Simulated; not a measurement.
# Mo6: results and run times by method

Mo6 has 6 atoms, and is taken here as neutral and with spin multiplicity 3, which need not be its ground state. A run at the MP2/def2-TZVP level (240 basis functions) needed 33 s, on 4 threads of an Arm Neoverse V2, building on an earlier run. Every run below took under five minutes.

Neighbour distances: Mo–Mo 2.30 to 3.51 Å. Single points, computed with an electronic-structure code. Settings: unrestricted; no search from other starts. Hardware for each run: 4 threads of an Arm Neoverse V2.

| Method | Basis | Energy (hartree) | Correlation energy (hartree) | Wall time | Notes |
| --- | --- | --- | --- | --- | --- |
| BLYP-D4 | def2-TZVP (240 functions) | −409.15429 | – | 19 s | core potential; started from an earlier run |
| PBE-D4 | def2-TZVP (240 functions) | −409.48012 | – | 15 s | core potential; started from an earlier run |
| r²SCAN-D4 | def2-TZVP (240 functions) | −409.42430 | – | 54 s | core potential; started from an earlier run |
| HF | STO-3G (162 functions) | −23615.76015 | – | 93 s |  |
| HSE06-D4 | def2-TZVP (240 functions) | −409.08882 | – | 1.8 min | core potential; started from an earlier run |
| PBE0-D4 | def2-TZVP (240 functions) | −409.08476 | – | 1.8 min | core potential; started from an earlier run |
| MP2 | def2-TZVP (240 functions) | −407.25209 | −2.26101 | 33 s | no frozen orbitals; core potential; started from an earlier run |

No ratio to PBE-D4/def2-TZVP is drawn for the higher levels, because of a start from an earlier run. ⟨S²⟩ of the unrestricted determinant reaches 13.79, against 2.00 for a pure spin state.

The MP2/def2-TZVP run was launched with `dft run in.yaml --threads 4 --pin off --events-out ev --progress --plain --max-ram 4787MiB`.

Times are wall-clock times, each measured once on a shared host, where other jobs can slow it. The times of the program are those of a development build of December 2026. Results belong to these settings; their convergence is not shown here.
